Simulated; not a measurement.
# Timings for C2H7AlS2: HF and r²SCAN

C2H7AlS2 has 12 atoms, and is taken here as neutral and with spin multiplicity 1. A run at the r²SCAN-D4/def2-SVP level (117 basis functions) took 3.9 s, on 2 threads of an Intel Xeon at 2.5 GHz (Skylake/Cascade Lake). Every run below took under ten seconds.

Neighbour distances include: Al–S 2.44 Å, C–S 1.85 to 1.89 Å, Al–C 2.00 to 2.01 Å, S–H 1.33 Å. Single points, run with an electronic-structure code. Each run used 2 threads of an Intel Xeon at 2.5 GHz (Skylake/Cascade Lake).
- r²SCAN-D4 (def2-SVP, 117 functions; no search from other starts): 3.9 s; energy −1118.71456 hartree, HOMO–LUMO gap 4.80 eV
- HF (STO-3G, 44 functions): 0.59 s; energy −1104.24820 hartree

No ratio is drawn from the two times, since the runs differ in settings.

The r²SCAN-D4/def2-SVP run was launched with `dft run input.yaml --threads 2 --pin off --max-ram 5220MiB --events-out events.jsonl --progress --plain --runs-dir runs`.

Each time is the wall time of a single run on a host shared with other jobs, which makes it rough. The program was a development build of December 2026, and later builds may differ in speed. Unless noted, its times include a search for a lower state from other starts. Results belong to these settings; their convergence is not shown here.
